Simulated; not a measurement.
# C4H6FN at 2 levels of theory: results, times and hardware

C4H6FN (SMILES C=C(N)C=CF) has 12 atoms, and is taken here as neutral and with spin multiplicity 1. A run at the r²SCAN-D4/def2-SVP level (114 basis functions) finished in 2.0 s, on 2 threads of an Arm Neoverse V2.

Neighbour distances include: C–F 1.34 Å, C–N 1.39 Å, C–C 1.33 to 1.46 Å, N–H 1.01 Å. Single points, run with an electronic-structure code. Each run used 2 threads of an Arm Neoverse V2.
- r²SCAN-D4 (def2-SVP, 114 functions; no search from other starts): 2.0 s; energy −310.18326 hartree, HOMO–LUMO gap 3.88 eV
- HF (STO-3G, 36 functions): 0.16 s; energy −304.79224 hartree

No ratio is drawn from the two times, since the runs differ in settings.

The r²SCAN-D4/def2-SVP run was launched with `dft run input.yaml --threads 2 --pin off --max-ram 5220MiB --events-out events.jsonl --progress --plain --runs-dir runs`.

Each time is the wall time of a single run on a shared host, where other jobs can slow it. The times of the program are those of a development build of December 2026. Unless noted, its times include a search for a lower state from other starts. The results hold for the settings shown, and need not be converged.
